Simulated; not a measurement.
# The cost of calculations on C2H10AlNO

C2H10AlNO (SMILES C[NH+](C)[AlH2-][OH]) has 15 atoms, and is taken here as neutral and with spin multiplicity 1. A run at the r²SCAN-D4/def2-SVP level (124 basis functions) needed 2.4 s, on 2 threads of an Arm Neoverse V2. Every run below took under ten seconds.

Neighbour distances include: Al–O 1.65 Å, Al–N 2.08 Å, C–N 1.45 Å, Al–H 1.55 to 1.56 Å. Single points, computed with an electronic-structure code. Each one ran with 2 threads of an Arm Neoverse V2.

| Method | Basis | Energy (hartree) | HOMO–LUMO gap (eV) | Wall time | Notes |
| --- | --- | --- | --- | --- | --- |
| r²SCAN-D4 | def2-SVP (124 functions) | −454.30388 | 6.45 | 2.4 s | no search from other starts |
| HF | STO-3G (39 functions) | −447.24034 | – | 0.16 s |  |

No ratio is drawn from the two times, since the runs differ in settings.

The r²SCAN-D4/def2-SVP run was launched with `dft run input.yaml --threads 2 --pin off --max-ram 5220MiB --events-out events.jsonl --progress --plain --runs-dir runs`.

Each time is the wall time of a single run on a host shared with other jobs, which makes it rough. The program was a development build of December 2026, and later builds may differ in speed. Unless noted, its times include a search for a lower state from other starts. Results belong to these settings; their convergence is not shown here.
